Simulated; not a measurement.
# C3H11OSi at 4 levels of theory: results, times and hardware

C3H11OSi (SMILES C[OH+][SiH](C)C) has 16 atoms, and is taken here with a charge of +1 and with spin multiplicity 1. A run at the CCSD(T)/def2-SVP level (129 basis functions) finished in 29 s, on 2 threads of an Intel Xeon at 2.5 GHz (Skylake/Cascade Lake). Every run below took under a minute.

Neighbour distances include: Si–O 1.86 Å, Si–C 1.84 Å, C–O 1.45 Å, Si–H 1.48 Å. Single points, run with an electronic-structure code. Hardware for each run: 2 threads of an Intel Xeon at 2.5 GHz (Skylake/Cascade Lake).
- PBE0 (def2-SVPD, 195 functions; also forces): 16 s; energy −484.85722 hartree, HOMO–LUMO gap 8.83 eV
- MP2 (def2-TZVPP, 320 functions; 9 frozen orbitals): 21 s; energy −484.59145 hartree, correlation energy −0.88916 hartree
- CCSD(T) (def2-SVP, 129 functions; 9 frozen orbitals): 29 s; energy −484.17862 hartree, correlation energy −0.80521 hartree

No ratio to PBE0/def2-SVPD is drawn for MP2/def2-TZVPP or CCSD(T)/def2-SVP, since the runs differ in settings.

Another geometry was used too. Neighbour distances include: Si–O 1.91 Å, Si–C 1.88 to 1.89 Å, C–O 1.43 Å, Si–H 1.46 Å. Single point, run with an electronic-structure code. Settings: def2-SVP (129 functions); no search from other starts. r²SCAN-D4 took 4.8 s on 2 threads of an Intel Xeon at 2.5 GHz (Skylake/Cascade Lake). Result: energy −485.04803 hartree.

The CCSD(T)/def2-SVP run was launched with `dft run input.yaml --threads 2 --pin off --max-ram 4350MiB --events-out events.jsonl --progress --plain --runs-dir runs`.

Times are wall-clock times, each measured once on a host shared with other jobs, which makes it rough. The program was a development build of December 2026, and later builds may differ in speed. Unless noted, its times include a search for a lower state from other starts. Results belong to these settings; their convergence is not shown here.
